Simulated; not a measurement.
What PBEsol and r²SCAN cost for GaGe127

The system is a supercell of composition GaGe127. A run at the r²SCAN level (128 atoms, 1×1×1 shifted k mesh) finished in 31 s, on one NVIDIA GB200 GPU and 8 threads of an Arm Neoverse V2. Every run below took under a minute.

Cell: 128 atoms, edges of 16.053 Å, angles of 60°, 22.85 Å³ per atom. Single point with forces, populations and analysis of states, computed with an electronic-structure code. Settings: plane waves to 500 eV with PAW; a 1×1×1 shifted k mesh; spin-polarised; symmetry off. r²SCAN took 31 s on one NVIDIA GB200 GPU and 8 threads of an Arm Neoverse V2. Result: no gap, largest force 0.069 eV/Å, net moment 0.05 μB.

Starting cell: 128 atoms, edges of 16.053 Å, angles of 60°, 22.85 Å³ per atom. Its atoms' positions may differ from those above. Relaxation of the atoms, computed with an electronic-structure code. Further output: populations. Settings: plane waves to 420 eV with PAW; a 1×1×1 shifted k mesh; spin-polarised; symmetry off. PBEsol took 14 s on one NVIDIA GB200 GPU and 8 threads of an Arm Neoverse V2. Result: no gap.

The r²SCAN run was launched with:
    dft run in.yaml --threads 8 --pin off --max-ram 118750MiB --runs-dir r --events-out ev --progress --plain --backend cuda --devices 0, --max-vram 170GiB

Each time is the wall time of a single run on a host shared with other jobs, which makes it rough. Other jobs may have used the GPU too. The program was a development build of December 2026, and later builds may differ in speed. With spin, its times can include a search for a lower state. The 1×1×1 mesh is coarse, and a denser one would cost more. Some runs may not have reached the lowest state. Results belong to these settings; their convergence is not shown here.
